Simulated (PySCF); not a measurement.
# What PBE0 and B3LYP cost for C6H8BBr

C6H8BBr (SMILES C=C(C)B(Br)C#CC) has 16 atoms, and is taken here as neutral and with spin multiplicity 1. A TDDFT calculation at the B3LYP/def2-SVPD level (245 basis functions) finished in 99 s in PySCF, on 1 thread of an Arm Neoverse N1.

Neighbour distances: B–Br 1.89 Å, C–C 1.21 to 1.51 Å, B–C 1.50 to 1.56 Å, C–H 1.08 to 1.09 Å. TDDFT calculation with polarisability, computed with PySCF 2.14.0 (with in-house routines). Settings: def2-SVPD (245 functions); density fitting. B3LYP (8 singlets and 3 triplets) took 99 s on 1 thread of an Arm Neoverse N1. Result: lowest singlet excitation 3.88 eV, HOMO–LUMO gap 5.00 eV.

The geometry is the same as above. NMR calculation with field gradients, computed with PySCF 2.14.0 (with in-house routines). Settings: pcSseg-1 (200 functions); density fitting. PBE0 took 59 s on 1 thread of an Arm Neoverse N1. Result: mean C shielding 91.7 ppm, mean H shielding 28.32 ppm, HOMO–LUMO gap 5.41 eV.

Times are wall-clock times, each measured once on a host shared with other jobs, which makes it rough. The results hold for the settings shown, and need not be converged.
